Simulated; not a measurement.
# SiH4SO3 at 2 levels of theory: results, times and hardware

SiH4SO3 (SMILES O=[Si](O)O.S) has 9 atoms, and is taken here as neutral and with spin multiplicity 1. A run at the r²SCAN-D4/def2-SVP level (98 basis functions) needed 1.9 s, on 2 threads of an Intel Xeon at 2.7 GHz.

Neighbour distances: Si–O 1.51 to 1.61 Å, S–H 1.33 Å, O–H 0.95 to 0.96 Å. No bond of normal length joins SiH2O3 and H2S, which come within 1.91 Å. Single points, run with an electronic-structure code. Each one ran with 2 threads of an Intel Xeon at 2.7 GHz.

| Method | Basis | Energy (hartree) | Wall time | Notes |
| --- | --- | --- | --- | --- |
| r²SCAN-D4 | def2-SVP (98 functions) | −915.29751 | 1.9 s | no search from other starts |
| HF | STO-3G (37 functions) | −902.55319 | 0.25 s |  |

No cost ratio is given, since the runs differ in settings.

The r²SCAN-D4/def2-SVP run was launched with `dft run input.yaml --threads 2 --pin off --max-ram 4350MiB --events-out events.jsonl --progress --plain --runs-dir runs`.

Each time is the wall time of a single run on a host shared with other jobs, which makes it rough. The times of the program are those of a development build of December 2026. Unless noted, its times include a search for a lower state from other starts. The results hold for the settings shown, and need not be converged.
